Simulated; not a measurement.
B5H5O at 3 levels of theory: results, times and hardware

B5H5O has 11 atoms, and is taken here with a charge of −2 and with spin multiplicity 3, which need not be its ground state. A run at the PBE0-D4/def2-TZVPD level (270 basis functions) finished in 40 s, on 4 threads of an Intel Xeon at 2.7 GHz. Every run below took under a minute.

Neighbour distances: B–O 1.49 Å, B–B 1.68 to 1.87 Å, O–H 0.97 Å, B–H 1.23 to 1.24 Å. Single points, computed with an electronic-structure code. Settings: def2-TZVPD (270 functions); unrestricted; no search from other starts. Each run used 4 threads of an Intel Xeon at 2.7 GHz.

Method     Energy (hartree)  Wall time  Notes
PBE-D4     −202.16709        24 s       started from an earlier run
r²SCAN-D4  −202.32080        44 s       started from an earlier run
PBE0-D4    −202.18801        40 s

No ratio to PBE-D4 is drawn for r²SCAN-D4 or PBE0-D4, because of different settings or a start from an earlier run. The highest filled level lies above zero in at least one run, where the extra charge is then held only by the finite basis.

The PBE0-D4 run was launched with:
    dft run in.yaml --threads 4 --pin off --events-out ev --progress --plain --max-ram 4787MiB

Each time is the wall time of a single run on a shared host, where other jobs can slow it. The times of the program are those of a development build of December 2026. The results hold for the settings shown, and need not be converged.
